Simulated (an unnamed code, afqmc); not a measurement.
# How long does AFQMC/CISD take for GaSiH4SO?

GaSiH4SO has 8 atoms, and is taken here as neutral and with spin multiplicity 2. A run at the AFQMC/CISD/def2-TZVP level (177 basis functions) needed 5.5 min in afqmc, on one NVIDIA H100 GPU and 4 threads of an AMD EPYC 7R13 (Zen 3), building on an earlier run.

Neighbour distances include: Ga–S 2.24 Å, Ga–O 1.80 Å, Si–O 1.66 Å, S–H 1.35 Å. Single points, run with the unnamed code. Settings: def2-TZVP (177 functions); unrestricted. Each one ran with 2 threads of an AMD EPYC 7R13 (Zen 3).

| Method | Energy (hartree) | Notes |
| --- | --- | --- |
| PBE | −2689.59690 |  |
| r²SCAN | −2690.19698 |  |
| B3LYP | −2690.39021 |  |
| PBE0 | −2689.69727 |  |
| ωB97M-V | −2690.11969 |  |
| B2PLYP | −2689.58402 | 25 frozen orbitals |

No ratio to PBE is drawn for the higher levels, because of searches for a lower state.

The geometry is the same as above. Single point, run with afqmc (an in-house AFQMC program). Settings: def2-TZVP (177 functions); unrestricted; 23 correlated electrons; integrals made beforehand. AFQMC/CISD (phaseless, with the CISD trial state; statistical error 0.60 millihartree; time includes a release of the constraint) took 5.5 min on one NVIDIA H100 GPU and 4 threads of an AMD EPYC 7R13 (Zen 3). Result: energy −2687.70556 hartree.

Neighbour distances at the start include: Ga–S 2.22 Å, Ga–O 1.75 Å, Si–O 1.64 Å, S–H 1.33 Å. Geometry optimisation, run with the unnamed code. Settings: def2-SVP (102 functions); unrestricted; PBE0 on one NVIDIA H100 GPU and 2 threads of an AMD EPYC 7R13 (Zen 3). Result: energy −2689.11300 hartree, dipole 0.72 D.

The AFQMC/CISD/def2-TZVP run was launched with `afqmc ham --method phaseless --trial cisd --walkers 300 --populations 10 --least-time 60 --time-step 0.005 --steps-per-block 50 --equilibration-blocks 28 --max-blocks 4000 --target-error 0.00029 --factor-cut 1e-05 --start spin_pure --seed 3847 --release-times 0.2,0.4,0.6 --release-step 0.02 --release-every 5 --taylor-order 6`.

Times are wall-clock times, each measured once on a host shared with other jobs, which makes it rough. Other jobs may have used the GPU too. The unnamed code was a development build of December 2026. The results hold for the settings shown, and need not be converged.
